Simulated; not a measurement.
# What LDA and CAM-B3LYP cost for CH3F2NO

CH3F2NO has 8 atoms, and is taken here with a charge of +1 and with spin multiplicity 2. A run at the CAM-B3LYP-D3(BJ)/def2-TZVPP level (197 basis functions) took 5.5 s, on 2 threads of an Arm Neoverse V1. Every run below took under ten seconds.

Neighbour distances include: C–F 1.36 Å, C–O 1.37 Å, C–N 1.40 Å, O–H 0.97 Å. Single points with forces, computed with an electronic-structure code. Each run used 2 threads of an Arm Neoverse V1.
- LDA (6-31G, 51 functions; unrestricted): 4.4 s; energy −366.46167 hartree
- CAM-B3LYP-D3(BJ) (def2-TZVPP, 197 functions; restricted open-shell; no search from other starts): 5.5 s; energy −369.23277 hartree

No ratio is drawn from the two times, since the runs differ in settings.

The CAM-B3LYP-D3(BJ)/def2-TZVPP run was launched with `dft run in.yaml --threads 2 --pin off --events-out ev --progress --plain --max-ram 4352MiB`.

Times are wall-clock times, each measured once on a shared host, where other jobs can slow it. The times of the program are those of a development build of December 2026. Unless noted, its times include a search for a lower state from other starts. Results belong to these settings; their convergence is not shown here.
